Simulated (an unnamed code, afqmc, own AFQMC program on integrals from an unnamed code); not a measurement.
# Timings for AlBH2: PBE, CCSDT(Q) and more

AlBH2 has 4 atoms, and is taken here with a charge of +1 and with spin multiplicity 2. A run at the CCSDT(Q)/cc-pVTZ level (92 basis functions) needed 19 s in the unnamed code, on one NVIDIA H100 GPU and 2 threads of an AMD EPYC 7R13 (Zen 3).

Neighbour distances: Al–B 2.08 Å, Al–H 1.58 Å. Single points, computed with the unnamed code.

| Method | Basis | Energy (hartree) | Correlation energy (hartree) | Wall time | Hardware | Notes |
| --- | --- | --- | --- | --- | --- | --- |
| BLYP | cc-pVTZ (92 functions) | −267.99991 | – | 8.5 s | 1 × NVIDIA H100 + 2 threads, AMD EPYC 7R13 (Zen 3) | unrestricted |
| PBE | cc-pVTZ (92 functions) | −267.81559 | – | 5.5 s | 1 × NVIDIA H100 + 2 threads, AMD EPYC 7R13 (Zen 3) | unrestricted |
| r²SCAN | cc-pVTZ (92 functions) | −267.95620 | – | 3.5 s | 1 × NVIDIA H100 + 2 threads, AMD EPYC 7R13 (Zen 3) | unrestricted |
| HF | cc-pVTZ (92 functions) | −267.35545 | – | 2.1 s | 1 thread, AMD EPYC 7R13 (Zen 3) | unrestricted |
| B3LYP | cc-pVTZ (92 functions) | −268.03407 | – | 2.8 s | 1 × NVIDIA H100 + 2 threads, AMD EPYC 7R13 (Zen 3) | unrestricted |
| PBE0 | cc-pVTZ (92 functions) | −267.84780 | – | 3.6 s | 1 × NVIDIA H100 + 2 threads, AMD EPYC 7R13 (Zen 3) | unrestricted |
| ωB97M-V | cc-pVTZ (92 functions) | −267.96934 | – | 9.0 s | 1 × NVIDIA H100 + 2 threads, AMD EPYC 7R13 (Zen 3) | unrestricted |
| B2PLYP | cc-pVTZ (92 functions) | −267.86202 | – | 5.5 s | 1 × NVIDIA H100 + 2 threads, AMD EPYC 7R13 (Zen 3) | 6 frozen orbitals; unrestricted |
| RPA@PBE | cc-pVTZ (92 functions) | −267.61447 | −0.28713 | 16 s | 1 × NVIDIA H100 + 2 threads, AMD EPYC 7R13 (Zen 3) | 6 frozen orbitals; unrestricted |
| CCSD(T) | cc-pVTZ (92 functions) | −267.50134 | −0.14588 | 14 s | 1 × NVIDIA H100 + 2 threads, AMD EPYC 7R13 (Zen 3) | 6 frozen orbitals; unrestricted |
| CCSD(T) | def2-QZVPP (187 functions) | −267.51297 | −0.15160 | 22 s | 4 threads, Arm Neoverse V2 | 6 frozen orbitals; unrestricted |
| CCSDT(Q) | cc-pVTZ (92 functions) | −267.50249 | −0.14703 | 19 s | 1 × NVIDIA H100 + 2 threads, AMD EPYC 7R13 (Zen 3) | 6 frozen orbitals; unrestricted |
| CCSDTQ | cc-pVDZ (42 functions) | −267.46968 | −0.12814 | 23 s | 1 × NVIDIA H100 + 2 threads, AMD EPYC 7R13 (Zen 3) | 6 frozen orbitals; unrestricted |
| full CI | 6-31G (26 functions) | −267.38276 | – | 13 s | 1 thread, Intel Xeon Platinum 8488C (Sapphire Rapids) | 6 frozen orbitals; restricted open-shell |

No ratio to PBE/cc-pVTZ is drawn for the higher levels, because of different hardware or settings or searches for a lower state. CCSDT(Q)/cc-pVTZ lies 1.15 millihartree below CCSD(T)/cc-pVTZ.

Another geometry was used too. Neighbour distances: Al–B 2.32 Å, Al–H 1.60 Å. Single point, run with afqmc (an in-house AFQMC program). Settings: 6-31G (26 functions); unrestricted; 7 correlated electrons; integrals made beforehand. AFQMC/CISD (phaseless, with the CISD trial state; statistical error 0.12 millihartree) result: energy −267.39162 hartree.

The CCSDT(Q)/cc-pVTZ run was launched with `dft run in.yaml --threads 2 --pin off --events-out ev --progress --plain --max-ram 16896MiB --backend cuda --devices 0, --max-vram 18GiB`.

Times are wall-clock times, each measured once on a host shared with other jobs, which makes it rough. Other jobs may have used the GPU too. The times of the unnamed code are those of a development build of December 2026. Unless noted, its times include a search for a lower state from other starts. The results hold for the settings shown, and need not be converged.
